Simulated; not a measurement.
# Li2Sn5: results and run times by method

The system is a crystal of composition Li2Sn5. A relaxation of cell and atoms at the r²SCAN level (14 atoms, 4×4×12 k mesh) needed 4.8 min, on 4 threads of an AMD EPYC 7R43 (Zen 3).

Starting cell: 14 atoms, space group P4/mbm, edges of 10.274, 10.274 and 3.125 Å, angles of 90°, 23.56 Å³ per atom. Relaxations of cell and atoms, run with an electronic-structure code. Settings: a 4×4×12 k mesh; no spin polarisation.

| Method | Basis | Relaxed volume (Å³/atom) | Gap (eV) | Wall time | Hardware |
| --- | --- | --- | --- | --- | --- |
| PBE | PAW, 420 eV | 24.16 | none | 19 min | 1 thread, Arm Neoverse N1 |
| r²SCAN | PAW, 500 eV | 23.51 | none | 4.8 min | 4 threads, AMD EPYC 7R43 (Zen 3) |

No ratio is drawn from the two times, since the runs differ in hardware and settings.

The r²SCAN run was launched with `dft run input.yaml --threads 4 --pin off --max-ram 10240MiB --backend cpu --events-out ev --progress --plain --runs-dir out`.

Each time is the wall time of a single run on a host shared with other jobs, which makes it rough. The program was a development build of December 2026, and later builds may differ in speed. Results belong to these settings; their convergence is not shown here.
